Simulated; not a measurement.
# C6H2N2S at 3 levels of theory: results, times and hardware

C6H2N2S (SMILES N#Cc1ccc(C#N)s1) has 11 atoms, and is taken here as neutral and with spin multiplicity 1. A run at the CCSD(T)/def2-SVP level (140 basis functions) needed 26 s, on 4 threads of an Arm Neoverse V1. Every run below took under a minute.

Neighbour distances: C–S 1.74 Å, C–N 1.16 Å, C–C 1.39 to 1.42 Å, C–H 1.09 Å. Single points, computed with an electronic-structure code. Hardware for each run: 4 threads of an Arm Neoverse V1.
- MP2 (def2-TZVPP, 318 functions; 13 frozen orbitals): 9.6 s; energy −736.35797 hartree, correlation energy −1.46501 hartree
- CCSD(T) (def2-SVP, 140 functions; 13 frozen orbitals): 26 s; energy −735.65453 hartree, correlation energy −1.28537 hartree

No cost ratio is given, since the runs differ in settings.

Another geometry was used too. Neighbour distances: C–S 1.73 Å, C–N 1.15 Å, C–C 1.38 to 1.40 Å, C–H 1.08 Å. Single point, run with an electronic-structure code. Settings: def2-SVP (140 functions); no search from other starts. r²SCAN-D4 took 1.8 s on 4 threads of an Arm Neoverse V1. Result: energy −736.89315 hartree.

The CCSD(T)/def2-SVP run was launched with `dft run input.yaml --threads 4 --pin off --max-ram 7830MiB --events-out events.jsonl --progress --plain --runs-dir runs`.

Each time is the wall time of a single run on a host shared with other jobs, which makes it rough. The times of the program are those of a development build of December 2026. Unless noted, its times include a search for a lower state from other starts. The results hold for the settings shown, and need not be converged.
